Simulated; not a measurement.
# SiPH5S at 2 levels of theory: results, times and hardware

SiPH5S (SMILES P[SiH2]S) has 8 atoms, and is taken here as neutral and with spin multiplicity 3, which need not be its ground state. A run at the PBE0/def2-TZVPD level (177 basis functions) took 42 s, on 1 thread of an Intel Xeon 6975P-C (Granite Rapids).

Neighbour distances include: Si–S 2.15 Å, Si–P 2.27 Å, S–H 1.35 Å, P–H 1.43 Å. Single point, computed with an electronic-structure code. Settings: def2-TZVPD (177 functions); unrestricted. PBE0 took 42 s on 1 thread of an Intel Xeon 6975P-C (Granite Rapids). Result: energy −1031.51847 hartree.

Another geometry was used too. Neighbour distances include: Si–S 2.15 Å, Si–P 2.24 Å, S–H 1.33 Å, P–H 1.38 Å. Single point, run with an electronic-structure code. Settings: def2-SVP (79 functions); unrestricted; no search from other starts. r²SCAN-D4 took 2.2 s on 1 thread of an Intel Xeon 6975P-C (Granite Rapids). Result: energy −1031.45948 hartree.

The PBE0/def2-TZVPD run was launched with `dft run input.yaml --threads 1 --pin off --max-ram 2610MiB --events-out events.jsonl --progress --plain --runs-dir runs`.

Times are wall-clock times, each measured once on a shared host, where other jobs can slow it. The times of the program are those of a development build of December 2026. Unless noted, its times include a search for a lower state from other starts. Results belong to these settings; their convergence is not shown here.
